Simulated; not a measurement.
# Timings for CdTlBr3: PBE and r²SCAN

The system is a crystal of composition CdTlBr3. A run at the r²SCAN level (10 atoms, 6×6×6 k mesh) finished in 72 s, on 1 thread of an Intel Xeon Platinum 8259CL (Cascade Lake).

Cell: 10 atoms, space group I4/mcm, edges of 7.832 Å, angles of 122°, 122° and 86.6°, 32.90 Å³ per atom. Single points with forces and stress, run with an electronic-structure code. Settings: a 6×6×6 k mesh; no spin polarisation. Each one ran with 1 thread of an Intel Xeon Platinum 8259CL (Cascade Lake).

| Method | Basis | Gap (eV) | Pressure (GPa) | Largest force (eV/Å) | Wall time | Notes |
| --- | --- | --- | --- | --- | --- | --- |
| PBE | PAW, 420 eV | 1.61 | 0.0 | 0.001 | 4.6 min | also bands on a path, DOS, Bader charges, populations and fields on a grid |
| r²SCAN | PAW, 500 eV | 2.11 | −1.2 | 0.052 | 72 s |  |

No ratio is drawn from the two times, since the runs differ in settings.

The r²SCAN run was launched with `dft run input.yaml --threads 1 --pin off --max-ram 2560MiB --backend cpu --events-out ev --progress --plain --runs-dir out`.

Each time is the wall time of a single run on a host shared with other jobs, which makes it rough. The times of the program are those of a development build of December 2026. Gaps are read on the k mesh, which can miss the band edges. Results belong to these settings; their convergence is not shown here.
